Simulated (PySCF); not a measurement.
# The cost of calculations on C5H5I2La

C5H5I2La has 13 atoms, and is taken here as neutral and with spin multiplicity 1. A run at the CAM-B3LYP level (180 basis functions) took 56 s in PySCF, on 4 threads of an Intel Xeon at 2.5 GHz (Skylake/Cascade Lake), building on an earlier run.

Neighbour distances: La–I 3.02 Å, La–C 2.76 to 2.78 Å, C–C 1.41 to 1.42 Å, C–H 1.09 Å. Single points with forces, computed with PySCF 2.14.0. Settings: La lcecp-1-SVP with ECP46, C def2-SVP, H def2-SVP, I def2-SVP with ECP28 (180 functions); density fitting; started from an earlier run. Each one ran with 4 threads of an Intel Xeon at 2.5 GHz (Skylake/Cascade Lake).

| Method | Energy (hartree) | HOMO–LUMO gap (eV) | Dipole (D) | Wall time |
| --- | --- | --- | --- | --- |
| BP86 | −820.91331 | 2.87 | 3.55 | 48 s |
| CAM-B3LYP | −820.43570 | 6.49 | 3.76 | 56 s |

No cost ratio is given, because of a start from an earlier run.

The CAM-B3LYP run was launched with `OMP_NUM_THREADS=4 python run.py`.

Each time is the wall time of a single run on a host shared with other jobs, which makes it rough. The results hold for the settings shown, and need not be converged.
